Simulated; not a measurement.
# C2H7AlO2: results and run times by method

C2H7AlO2 (SMILES CC(O)[O][AlH2]) has 12 atoms, and is taken here as neutral and with spin multiplicity 1. A run at the CCSD(T)/def2-TZVPP level (264 basis functions) needed 2.8 min, on 4 threads of a virtual AMD Turin. Every run below took under five minutes.

Neighbour distances include: Al–O 1.70 Å, C–O 1.39 to 1.41 Å, C–C 1.51 Å, Al–H 1.58 Å. Single points, run with an electronic-structure code. Hardware for each run: 4 threads of a virtual AMD Turin.

| Method | Basis | Energy (hartree) | Correlation energy (hartree) | HOMO–LUMO gap (eV) | Dipole (D) | Wall time | Notes |
| --- | --- | --- | --- | --- | --- | --- | --- |
| LDA | def2-TZVPP (264 functions) | −470.55515 | – | 4.69 | – | 2.0 s |  |
| BLYP-D4 | def2-TZVPP (264 functions) | −473.39280 | – | 4.81 | – | 3.1 s |  |
| B97M-V | def2-TZVPP (264 functions) | −473.34648 | – | 5.31 | – | 9.0 s |  |
| r²SCAN-D4 | def2-TZVPP (264 functions) | −473.29421 | – | 5.44 | 1.13 | 6.0 s | also forces |
| CAM-B3LYP-D4 | def2-TZVPP (264 functions) | −473.36657 | – | 9.35 | – | 5.0 s |  |
| HSE06-D4 | def2-TZVPP (264 functions) | −473.05557 | – | 6.23 | – | 4.5 s |  |
| PBE0-D4 | def2-TZVPP (264 functions) | −473.07400 | – | 7.00 | – | 3.9 s |  |
| B2PLYP | def2-TZVPP (264 functions) | −473.15515 | – | – | – | 7.5 s | 9 frozen orbitals |
| MP2 | def2-QZVPP (508 functions) | −472.59218 | −0.97183 | – | – | 31 s | 9 frozen orbitals |
| RPA@PBE | def2-TZVPP (264 functions) | −473.01598 | −1.47525 | – | – | 7.5 s | 9 frozen orbitals |
| CCSD(T) | def2-TZVPP (264 functions) | −472.57859 | −0.97657 | – | – | 2.8 min | 9 frozen orbitals |

With matching settings and hardware, B2PLYP/def2-TZVPP took about 3.8 times as long as LDA/def2-TZVPP, RPA@PBE/def2-TZVPP about 3.8 times and CCSD(T)/def2-TZVPP about 86 times. No ratio to LDA/def2-TZVPP is drawn for r²SCAN-D4/def2-TZVPP or MP2/def2-QZVPP, since the runs differ in settings.

Times are wall-clock times, each measured once on a shared host, where other jobs can slow it. The program was a development build of December 2026, and later builds may differ in speed. Unless noted, its times include a search for a lower state from other starts. The results hold for the settings shown, and need not be converged.
